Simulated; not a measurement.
How long does PBE0 take for C7H9S?

C7H9S (SMILES CCc1cccc[s+]1) has 17 atoms, and is taken here with a charge of +1 and with spin multiplicity 3, which need not be its ground state. A run at the PBE0/def2-SVPD level (239 basis functions) finished in 35 s, on 4 threads of an Arm Neoverse V1.

Neighbour distances: C–S 1.71 to 1.72 Å, C–C 1.39 to 1.54 Å, C–H 1.10 to 1.11 Å. Single point, run with an electronic-structure code. Settings: def2-SVPD (239 functions); unrestricted. PBE0 took 35 s on 4 threads of an Arm Neoverse V1. Result: energy −669.20144 hartree.

Another geometry was used too. Neighbour distances: C–S 1.70 to 1.71 Å, C–C 1.37 to 1.54 Å, C–H 1.08 to 1.09 Å. Single point, run with an electronic-structure code. Settings: def2-SVP (161 functions); unrestricted; no search from other starts. r²SCAN-D4 took 6.0 s on 4 threads of an Arm Neoverse V1. Result: energy −669.46189 hartree.

The PBE0/def2-SVPD run was launched with:
    dft run input.yaml --threads 4 --pin off --max-ram 7830MiB --events-out events.jsonl --progress --plain --runs-dir runs

Times are wall-clock times, each measured once on a shared host, where other jobs can slow it. The program was a development build of December 2026, and later builds may differ in speed. Unless noted, its times include a search for a lower state from other starts. Results belong to these settings; their convergence is not shown here.
